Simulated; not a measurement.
The cost of calculations on CH7B2N

CH7B2N has 11 atoms, and is taken here with a charge of +1 and with spin multiplicity 2. A run at the r²SCAN-D4/def2-SVP level (91 basis functions) took 2.5 s, on 2 threads of an Intel Xeon Platinum 8259CL (Cascade Lake).

Neighbour distances include: B–N 1.48 to 1.58 Å, B–C 1.54 to 1.73 Å, B–B 1.88 Å, N–H 1.02 Å. Single points, computed with an electronic-structure code. Settings: unrestricted. Each one ran with 2 threads of an Intel Xeon Platinum 8259CL (Cascade Lake).

Method     Basis                    Energy (hartree)  Wall time  Notes
r²SCAN-D4  def2-SVP (91 functions)  −146.25591        2.5 s      no search from other starts
HF         STO-3G (27 functions)    −143.74005        0.22 s

No cost ratio is given, since the runs differ in settings.

The r²SCAN-D4/def2-SVP run was launched with:
    dft run input.yaml --threads 2 --pin off --max-ram 4350MiB --events-out events.jsonl --progress --plain --runs-dir runs

Times are wall-clock times, each measured once on a shared host, where other jobs can slow it. The times of the program are those of a development build of December 2026. Unless noted, its times include a search for a lower state from other starts. The results hold for the settings shown, and need not be converged.
